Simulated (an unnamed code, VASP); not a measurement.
# RbAl: results and run times by method

The system is a crystal of composition RbAl. A run at the PBE0 level (2 atoms, 3×3×3 k mesh) finished in 92 s in VASP, with 1 MPI rank on an Intel Xeon.

Cell: 2 atoms, space group Pm-3m, edges of 3.840 Å, angles of 90°, 28.30 Å³ per atom. Single points, run with VASP 6.6.1. Settings: no spin polarisation.

| Method | Basis | k mesh | Gap (eV) | Pressure (GPa) | Wall time | Hardware |
| --- | --- | --- | --- | --- | --- | --- |
| PBE | PAW (Al, Rb_sv), 500 eV | 9×9×9 | none | 7.5 | 21 s | 1 MPI rank, Intel Xeon Platinum 8259CL (Cascade Lake) |
| PBE0 | PAW (Al, Rb_sv), 400 eV | 3×3×3 | none | 6.7 | 92 s | 1 MPI rank, Intel Xeon |

No ratio is drawn from the two times, since the runs differ in hardware and settings. The time of PBE0 includes a first step with PBE, which took 3.1 s.

Starting cell: 2 atoms, space group Pm-3m, edges of 3.988 Å, angles of 90°, 31.71 Å³ per atom. Relaxation of cell and atoms, computed with the unnamed code. Settings: plane waves to 500 eV with PAW; a 9×9×9 k mesh; no spin polarisation; r²SCAN. Result: relaxed volume 40.00 Å³/atom, no gap.

Each step of the PBE0 run was launched with `mpirun -np 1 vasp_std > vasp.out`.

Times are wall-clock times, each measured once on a host shared with other jobs, which makes it rough. The 3×3×3 mesh is coarse, and a denser one would cost more. Results belong to these settings; their convergence is not shown here.
